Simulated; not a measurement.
# AlBNH2Cl at 8 levels of theory: results, times and hardware

AlBNH2Cl has 6 atoms, and is taken here with a charge of +1 and with spin multiplicity 2. A run at the CCSD(T)/def2-TZVPP level (174 basis functions) finished in 1.7 min, on 2 threads of an Arm Neoverse V1. Every run below took under five minutes.

Neighbour distances include: Al–Cl 2.09 Å, Al–N 1.80 Å, Al–B 1.99 Å, B–N 1.40 Å. Single points, run with an electronic-structure code. Settings: unrestricted. Each one ran with 2 threads of an Arm Neoverse V1.

| Method | Basis | Energy (hartree) | Correlation energy (hartree) | Wall time | Notes |
| --- | --- | --- | --- | --- | --- |
| PBE-D4 | def2-TZVPP (174 functions) | −782.81591 | – | 4.4 s |  |
| r²SCAN-D4 | def2-TZVPP (174 functions) | −783.14260 | – | 7.5 s |  |
| B3LYP-D4 | def2-TZVPP (174 functions) | −783.28639 | – | 5.5 s |  |
| PBE0-D4 | def2-TZVPP (174 functions) | −782.87880 | – | 4.9 s |  |
| ωB97M-V | def2-TZVPP (174 functions) | −783.16933 | – | 15 s |  |
| B2PLYP | def2-TZVPP (174 functions) | −782.92875 | – | 10 s | 12 frozen orbitals |
| MP2 | def2-QZVPP (314 functions) | −782.14700 | −0.56808 | 29 s | 12 frozen orbitals |
| CCSD(T) | def2-TZVPP (174 functions) | −782.13858 | −0.58287 | 1.7 min | 12 frozen orbitals |

No ratio to PBE-D4/def2-TZVPP is drawn for the higher levels, because of different settings or searches for a lower state.

The CCSD(T)/def2-TZVPP run was launched with `dft run in.yaml --threads 2 --pin off --events-out ev --progress --plain --max-ram 4352MiB`.

Each time is the wall time of a single run on a shared host, where other jobs can slow it. The program was a development build of December 2026, and later builds may differ in speed. Unless noted, its times include a search for a lower state from other starts. Results belong to these settings; their convergence is not shown here.
